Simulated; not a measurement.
# TlCl3: results and run times by method

The system is a crystal of composition TlCl3. A run at the HSE06 level (8 atoms, 4×4×4 k mesh) took 2.8 min, on 4 threads of an Arm Neoverse V2. Every run below took under five minutes.

Cell: 8 atoms, space group C2/m, edges of 6.571, 6.571 and 6.293 Å, angles of 99.8°, 99.8° and 119.9°, 27.67 Å³ per atom. Single points with forces, stress and bands on a path, computed with an electronic-structure code. Settings: no spin polarisation. Hardware for each run: 4 threads of an Arm Neoverse V2.

| Method | Basis | k mesh | Gap (eV) | Pressure (GPa) | Largest force (eV/Å) | Wall time |
| --- | --- | --- | --- | --- | --- | --- |
| PBE | PAW, 420 eV | 6×6×4 | 2.18 | 2.6 | 0.168 | 7.5 s |
| r²SCAN | PAW, 500 eV | 6×6×4 | 2.57 | 0.8 | 0.011 | 14 s |
| HSE06 | PAW, 420 eV | 4×4×4 | 3.30 | 0.4 | 0.220 | 2.8 min |
| PBE0 | PAW, 420 eV | 4×4×4 | 4.02 | 0.3 | 0.233 | 2.8 min |

No ratio to PBE is drawn for r²SCAN, HSE06 or PBE0, since the runs differ in settings.

Starting cell: 8 atoms, space group C2/m, edges of 6.642, 6.642 and 6.366 Å, angles of 99.8°, 99.8° and 119.9°, 28.62 Å³ per atom. Relaxation of cell and atoms, run with an electronic-structure code. Settings: plane waves to 500 eV with PAW; a 4×4×4 k mesh; no spin polarisation. r²SCAN+rVV10 took 64 s on 4 threads of an Arm Neoverse V2. Result: relaxed volume 27.67 Å³/atom, gap 2.54 eV.

The HSE06 run was launched with `dft run input.yaml --threads 4 --pin off --max-ram 5529MiB --backend cpu --events-out ev --progress --plain --runs-dir out`.

Times are wall-clock times, each measured once on a shared host, where other jobs can slow it. The times of the program are those of a development build of December 2026. Gaps are read on the k mesh, which can miss the band edges. Results belong to these settings; their convergence is not shown here.
